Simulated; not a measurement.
# The cost of calculations on CH2SSiSn

CH2SSiSn has 6 atoms, and is taken here as neutral and with spin multiplicity 1. A run at the r²SCAN-D4/def2-SVP level (86 basis functions) took 5.7 s, on 1 thread of an Intel Xeon at 2.5 GHz (Skylake/Cascade Lake). Every run below took under ten seconds.

Neighbour distances include: Sn–Si 3.08 Å, Sn–C 2.20 Å, Si–S 2.14 Å, C–S 1.84 Å. Single points, run with an electronic-structure code. Each one ran with 1 thread of an Intel Xeon at 2.5 GHz (Skylake/Cascade Lake).

| Method | Basis | Energy (hartree) | Wall time | Notes |
| --- | --- | --- | --- | --- |
| r²SCAN-D4 | def2-SVP (86 functions) | −940.99449 | 5.7 s | no search from other starts; core potential |
| HF | STO-3G (52 functions) | −6680.53504 | 3.6 s |  |

No cost ratio is given, since the runs differ in settings.

The r²SCAN-D4/def2-SVP run was launched with `dft run input.yaml --threads 1 --pin off --max-ram 2610MiB --events-out events.jsonl --progress --plain --runs-dir runs`.

Times are wall-clock times, each measured once on a shared host, where other jobs can slow it. The program was a development build of December 2026, and later builds may differ in speed. Unless noted, its times include a search for a lower state from other starts. The results hold for the settings shown, and need not be converged.
